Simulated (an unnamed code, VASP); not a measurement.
# What PBE and B3LYP cost for In2O3

The system is a periodic cell of composition In2O3. A run at the B3LYP level (40 atoms, 1×1×1 shifted k mesh) finished in 50 s in the unnamed code, on 8 threads of an Arm Neoverse V2.

Cell: 40 atoms, space group Ia-3, edges of 8.910 Å, angles of 109.5°, 13.61 Å³ per atom. Single points, run with the unnamed code. Settings: no spin polarisation.

| Method | Basis | k mesh | Gap (eV) | Pressure (GPa) | Largest force (eV/Å) | Wall time | Hardware | Notes |
| --- | --- | --- | --- | --- | --- | --- | --- | --- |
| LDA | PAW (an earlier set), 420 eV | 1×1×1 shifted | 3.58 | −10.3 | 0.186 | 1.8 s | 8 threads, Arm Neoverse V2 | also forces and stress |
| PBE | PAW (an earlier set), 420 eV | 1×1×1 shifted | 3.69 | – | 0.033 | 3.0 s | 8 threads, Arm Neoverse V2 | also forces |
| r²SCAN | PAW (an earlier set), 500 eV | 1×1×1 shifted | 4.19 | – | 0.085 | 5.2 s | 8 threads, Arm Neoverse V2 | also forces |
| B3LYP | PAW (an earlier set), 420 eV | 1×1×1 shifted | 5.48 | – | 0.073 | 50 s | 8 threads, Arm Neoverse V2 | also forces |
| HSE06 | PAW (an earlier set), 420 eV | 1×1×1 shifted | 5.18 | −7.0 | 0.125 | 52 s | 8 threads, Arm Neoverse V2 | also forces and stress |
| HSE06 | PAW (an earlier set), 420 eV | 1×1×1 shifted | 5.18 | −7.0 | 0.125 | 48 s | 1 × NVIDIA H100 + 2 threads, AMD EPYC 7R13 (Zen 3) | also forces and stress |
| HSE06 | PAW (an earlier set), 420 eV | 4×4×4 | 2.36 | – | – | 3.6 min | 8 threads, Intel Xeon at 2.7 GHz |  |
| PBE0 | PAW (an earlier set), 420 eV | 1×1×1 shifted | 5.92 | – | 0.125 | 40 s | 8 threads, Arm Neoverse V2 | also forces |

At the same numerical settings on the same kind of machine, HSE06 (CPU, 1×1×1 shifted mesh) took about 30 times as long as LDA. No ratio to LDA is drawn for the other higher levels, since the runs differ in hardware or settings. The gap is 1.79 eV wider with B3LYP than with PBE.

The cell is the same as above. Single points with forces and stress, run with VASP 6.6.1. Settings: no spin polarisation.

| Method | Basis | k mesh | Gap (eV) | Pressure (GPa) | Largest force (eV/Å) | Hardware | Notes |
| --- | --- | --- | --- | --- | --- | --- | --- |
| PBE | PAW (In_d, O), 600 eV | 4×4×4 | 0.93 | 0.3 | 0.008 | 1 MPI rank, AMD EPYC (Zen 5) |  |
| r²SCAN | PAW (In_d, O), 660 eV | 4×4×4 | 1.45 | −5.2 | 0.042 | 1 MPI rank, AMD EPYC (Zen 5) | also fields on a grid |
| PBE0 | PAW (In_d, O), 520 eV | 1×1×1 | 3.22 | −7.4 | 0.093 | 1 MPI rank, Intel Xeon Platinum 8259CL (Cascade Lake) | PRECFOCK = Fast |
| r²SCANh | PAW (In_d, O), 580 eV | 1×1×1 | 2.28 | −7.7 | 0.071 | 1 × NVIDIA H100 + 1 MPI rank, AMD EPYC 7R13 (Zen 3) | PRECFOCK = Fast |

Starting cell: 40 atoms, space group Ia-3, edges of 8.911 Å, angles of 109.5°, 13.62 Å³ per atom. Relaxations of cell and atoms, computed with the unnamed code. Settings: a 4×4×4 k mesh; no spin polarisation. Each run used 8 threads of an Intel Xeon at 2.7 GHz.

| Method | Basis | Relaxed volume (Å³/atom) | Gap (eV) | Wall time | Notes |
| --- | --- | --- | --- | --- | --- |
| PBE-D3(BJ) | PAW, 420 eV | 13.38 | 1.03 | 1.7 min |  |
| r²SCAN | PAW, 500 eV | 13.10 | 1.66 | 2.6 min | also fields on a grid |

No ratio is drawn from the two times, since the runs differ in settings.

The B3LYP run was launched with `dft run input.yaml --threads 8 --pin off --max-ram 19783MiB --backend cpu --events-out ev --progress --plain --runs-dir out`.

Each time is the wall time of a single run on a host shared with other jobs, which makes it rough. Other jobs may have used the GPU too. The times of the unnamed code are those of a development build of December 2026. Gaps are read on the k mesh, which can miss the band edges. The 1×1×1 mesh is coarse, and a denser one would cost more. Results belong to these settings; their convergence is not shown here.
